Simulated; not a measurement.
# BeSbH3O at 2 levels of theory: results, times and hardware

BeSbH3O has 6 atoms, and is taken here as neutral and with spin multiplicity 1. A run at the r²SCAN-D4/def2-SVP level (64 basis functions) took 1.3 s, on 2 threads of an Arm Neoverse V1. Every run below took under ten seconds.

Neighbour distances include: Sb–O 2.04 Å, Be–Sb 2.52 Å, Be–O 1.71 Å, O–H 0.96 Å. Single points, computed with an electronic-structure code. Each run used 2 threads of an Arm Neoverse V1.

| Method | Basis | Energy (hartree) | Wall time | Notes |
| --- | --- | --- | --- | --- |
| r²SCAN-D4 | def2-SVP (64 functions) | −331.90683 | 1.3 s | no search from other starts; core potential |
| HF | STO-3G (40 functions) | −6341.33685 | 0.40 s |  |

No cost ratio is given, since the runs differ in settings.

The r²SCAN-D4/def2-SVP run was launched with `dft run input.yaml --threads 2 --pin off --max-ram 4350MiB --events-out events.jsonl --progress --plain --runs-dir runs`.

Each time is the wall time of a single run on a host shared with other jobs, which makes it rough. The times of the program are those of a development build of December 2026. Unless noted, its times include a search for a lower state from other starts. Results belong to these settings; their convergence is not shown here.
